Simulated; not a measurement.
# Timings for Fe3N: PBE and r²SCAN

The system is a crystal of composition Fe3N. A run at the r²SCAN level (4 atoms, 18×18×6 k mesh) finished in 3.5 min, on 1 thread of an Arm Neoverse V1.

Cell: 4 atoms, space group P-6m2, edges of 2.590, 2.590 and 6.494 Å, angles of 90°, 90° and 120°, 9.43 Å³ per atom. Single points with forces, stress and populations, computed with an electronic-structure code. Settings: an 18×18×6 k mesh; spin-polarised. Each run used 1 thread of an Arm Neoverse V1.
- PBE (plane waves to 420 eV with PAW; started from an earlier run; also bands on a path, DOS, Bader charges and fields on a grid): 13 min; no gap, pressure 1.1 GPa, largest force 0.141 eV/Å, net moment 3.08 μB
- r²SCAN (plane waves to 500 eV with PAW): 3.5 min; no gap, pressure 13.8 GPa, largest force 0.094 eV/Å, net moment 6.61 μB

No cost ratio is given, since the runs differ in settings.

The r²SCAN run was launched with `dft run input.yaml --threads 1 --pin off --max-ram 2560MiB --backend cpu --events-out ev --progress --plain --runs-dir out`.

Each time is the wall time of a single run on a shared host, where other jobs can slow it. The times of the program are those of a development build of December 2026. With spin, its times can include a search for a lower state. Some runs may not have reached the lowest state. Results belong to these settings; their convergence is not shown here.
